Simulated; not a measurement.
# How long does CCSD(T) take for Au2Si2?

Au2Si2 has 4 atoms, and is taken here as neutral and with spin multiplicity 1. A run at the CCSD(T)/def2-TZVP level (154 basis functions) finished in 1.7 min, on 4 threads of an Arm Neoverse N1, building on an earlier run. Every run below took under five minutes.

Neighbour distances: Au–Au 3.24 Å, Au–Si 2.47 Å, Si–Si 2.36 Å. Single points, run with an electronic-structure code. Settings: core potential. Each one ran with 4 threads of an Arm Neoverse N1.

| Method | Basis | Energy (hartree) | Correlation energy (hartree) | HOMO–LUMO gap (eV) | Dipole (D) | Wall time | Notes |
| --- | --- | --- | --- | --- | --- | --- | --- |
| PBE-D4 | def2-TZVP (154 functions) | −850.32231 | – | 1.19 | – | 3.1 s | no search from other starts; started from an earlier run |
| revPBE-D4 | def2-TZVP (154 functions) | −850.59020 | – | 1.22 | – | 3.0 s | no search from other starts; started from an earlier run |
| r²SCAN-D4 | def2-TZVP (154 functions) | −850.57541 | – | 1.44 | – | 7.0 s | no search from other starts; started from an earlier run |
| HF | def2-mTZVP (116 functions) | −847.41539 | – | – | 2.44 | 2.2 s | also forces |
| PBE0-D4 | def2-TZVP (154 functions) | −850.26020 | – | 2.75 | – | 3.9 s | no search from other starts; started from an earlier run |
| r²SCAN0-D4 | def2-TZVP (154 functions) | −850.43431 | – | 2.90 | – | 8.5 s | no search from other starts; started from an earlier run |
| PBE-QIDH | def2-TZVP (154 functions) | −849.69915 | – | – | – | 8.5 s | 10 frozen orbitals; no search from other starts; started from an earlier run |
| RPA@PBE | def2-TZVP (154 functions) | −848.85873 | −1.49076 | – | – | 7.0 s | 10 frozen orbitals; no search from other starts; started from an earlier run |
| CCSD(T) | def2-TZVP (154 functions) | −848.53453 | −1.09441 | – | – | 1.7 min | 10 frozen orbitals; no search from other starts; started from an earlier run |

No ratio to PBE-D4/def2-TZVP is drawn for the higher levels, because of a start from an earlier run.

The CCSD(T)/def2-TZVP run was launched with `dft run in.yaml --threads 4 --pin off --events-out ev --progress --plain --max-ram 3916MiB`.

Times are wall-clock times, each measured once on a shared host, where other jobs can slow it. The times of the program are those of a development build of December 2026. Unless noted, its times include a search for a lower state from other starts. Results belong to these settings; their convergence is not shown here.
